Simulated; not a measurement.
# What PBEsol and HSE06 cost for SnGe15C16

The system is a periodic cell of composition SnGe15C16. A run at the HSE06 level (64 atoms, 1×1×1 k mesh) finished in 18 s, on one NVIDIA GB300 GPU and 8 threads of an Arm Neoverse V2. Every run below took under a minute.

Cell: 64 atoms, edges of 9.189 Å, angles of 90°, 12.12 Å³ per atom. Single point with forces, populations and analysis of states, computed with an electronic-structure code. Settings: plane waves to 420 eV with PAW; a 1×1×1 k mesh; no spin polarisation. HSE06 took 18 s on one NVIDIA GB300 GPU and 8 threads of an Arm Neoverse V2. Result: largest force 0.117 eV/Å.

At one k point in this cell, the results of HSE06 may be off.

Starting cell: 64 atoms, edges of 9.186 Å, angles of 90°, 12.11 Å³ per atom. Relaxation of the atoms and part of the cell, run with an electronic-structure code. Further output: populations. Settings: plane waves to 420 eV with PAW; a 1×1×1 shifted k mesh; no spin polarisation; symmetry off. PBEsol took 6.5 s on one NVIDIA GB300 GPU and 8 threads of an Arm Neoverse V2. Result: relaxed volume 12.12 Å³/atom, gap 2.43 eV.

The HSE06 run was launched with `dft run in.yaml --threads 8 --pin off --max-ram 118750MiB --runs-dir r --events-out ev --progress --plain --backend cuda --devices 0,`.

Each time is the wall time of a single run on a host shared with other jobs, which makes it rough. Other jobs may have used the GPU too. The program was a development build of December 2026, and later builds may differ in speed. Gaps are read on the k mesh, which can miss the band edges. Results belong to these settings; their convergence is not shown here.
